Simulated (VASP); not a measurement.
# CrTl at 2 levels of theory: results, times and hardware

The system is a crystal of composition CrTl. A relaxation of cell and atoms at the r²SCAN level (2 atoms, 8×8×8 k mesh) needed 9.0 min in VASP, with 1 MPI rank on an Intel Xeon Platinum 8259CL (Cascade Lake). Every run below took under ten minutes.

Starting cell: 2 atoms, space group Pm-3m, edges of 3.432 Å, angles of 90°, 20.22 Å³ per atom. Relaxations of cell and atoms, computed with VASP 6.6.1. Further output: populations. Settings: plane waves to 600 eV with PAW (Cr_pv, Tl_d); an 8×8×8 k mesh; spin-polarised. Hardware for each run: 1 MPI rank on an Intel Xeon Platinum 8259CL (Cascade Lake).
- PBE: 95 s; relaxed volume 20.47 Å³/atom, no gap, net moment 3.82 μB
- r²SCAN: 9.0 min; relaxed volume 20.75 Å³/atom, no gap, net moment 4.21 μB

No cost ratio is given, since the runs differ in settings. The cell relaxes to 20.75 Å³ per atom with r²SCAN, against 20.47 with PBE.

The r²SCAN run was launched with `mpirun -np 1 vasp_std > vasp.out`.

Times are wall-clock times, each measured once on a host shared with other jobs, which makes it rough. Results belong to these settings; their convergence is not shown here.
